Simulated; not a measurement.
AlSi3H2: results and run times by method

AlSi3H2 (SMILES [AlH]1[Si][Si][Si]1.[H]) has 6 atoms, and is taken here as neutral and with spin multiplicity 2. A run at the r²SCAN-D4/def2-SVP level (82 basis functions) finished in 3.6 s, on 1 thread of an Intel Xeon 6975P-C (Granite Rapids). Every run below took under ten seconds.

Neighbour distances: Si–Si 2.29 to 2.30 Å, Al–Si 2.44 Å, Al–H 1.61 Å. No bond of normal length joins AlSi3H and H, which come within 2.01 Å. Single points, computed with an electronic-structure code. Settings: unrestricted. Each run used 1 thread of an Intel Xeon 6975P-C (Granite Rapids).

Method     Basis                    Energy (hartree)  Wall time  Notes
r²SCAN-D4  def2-SVP (82 functions)  −1111.52804       3.6 s      no search from other starts
HF         STO-3G (38 functions)    −1096.70436       1.2 s

No ratio is drawn from the two times, since the runs differ in settings. ⟨S²⟩ of the unrestricted determinant reaches 0.97, against 0.75 for a pure spin state.

The r²SCAN-D4/def2-SVP run was launched with:
    dft run input.yaml --threads 1 --pin off --max-ram 2610MiB --events-out events.jsonl --progress --plain --runs-dir runs

Each time is the wall time of a single run on a host shared with other jobs, which makes it rough. The program was a development build of December 2026, and later builds may differ in speed. Unless noted, its times include a search for a lower state from other starts. Results belong to these settings; their convergence is not shown here.
